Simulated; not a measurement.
# What r²SCAN and HSE06 cost for In5Ga3P8

The system is a periodic cell of composition In5Ga3P8. A run at the HSE06 level (96 atoms, 1×1×1 k mesh) needed 79 s, on one NVIDIA GB300 GPU and 8 threads of an Arm Neoverse V2.

Cell: 96 atoms, space group P1, edges of 12.076, 13.960 and 13.251 Å, angles of 90°, 23.27 Å³ per atom. Single points with forces, populations and analysis of states, computed with an electronic-structure code. Settings: a 1×1×1 k mesh; no spin polarisation. Each run used one NVIDIA GB300 GPU and 8 threads of an Arm Neoverse V2.
- r²SCAN (plane waves to 500 eV with PAW): 8.8 s; gap 1.43 eV, largest force 0.138 eV/Å
- HSE06 (plane waves to 420 eV with PAW): 79 s; gap 1.86 eV, largest force 0.123 eV/Å

No ratio is drawn from the two times, since the runs differ in settings.

The HSE06 run was launched with `dft run in.yaml --threads 8 --pin off --max-ram 118750MiB --runs-dir r --events-out ev --progress --plain --backend cuda --devices 0,`.

Each time is the wall time of a single run on a host shared with other jobs, which makes it rough. Other jobs may have used the GPU too. The times of the program are those of a development build of December 2026. Gaps are read on the k mesh, which can miss the band edges. The results hold for the settings shown, and need not be converged.
